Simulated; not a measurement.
# What r²SCAN and CCSD(T) cost for C3H4FN

C3H4FN (SMILES NC#CCF) has 9 atoms, and is taken here as neutral and with spin multiplicity 1. A run at the CCSD(T)/def2-SVP level (90 basis functions) needed 5.1 s, on 2 threads of an Arm Neoverse V2.

Neighbour distances include: C–F 1.38 Å, C–N 1.34 Å, C–C 1.22 to 1.45 Å, N–H 1.01 Å. Single points, run with an electronic-structure code. Hardware for each run: 2 threads of an Arm Neoverse V2.
- MP2 (def2-TZVPP, 211 functions; 5 frozen orbitals): 2.9 s; energy −270.77716 hartree, correlation energy −0.92480 hartree
- CCSD(T) (def2-SVP, 90 functions; 5 frozen orbitals): 5.1 s; energy −270.32312 hartree, correlation energy −0.79034 hartree

No cost ratio is given, since the runs differ in settings.

Another geometry was used too. Neighbour distances include: C–F 1.39 Å, C–N 1.34 Å, C–C 1.20 to 1.44 Å, N–H 1.01 Å. Single point, computed with an electronic-structure code. Settings: def2-SVP (90 functions); no search from other starts. r²SCAN-D4 took 1.1 s on 2 threads of an Arm Neoverse V2. Result: energy −270.88453 hartree, HOMO–LUMO gap 6.36 eV.

The CCSD(T)/def2-SVP run was launched with `dft run input.yaml --threads 2 --pin off --max-ram 5220MiB --events-out events.jsonl --progress --plain --runs-dir runs`.

Each time is the wall time of a single run on a host shared with other jobs, which makes it rough. The times of the program are those of a development build of December 2026. Unless noted, its times include a search for a lower state from other starts. The results hold for the settings shown, and need not be converged.
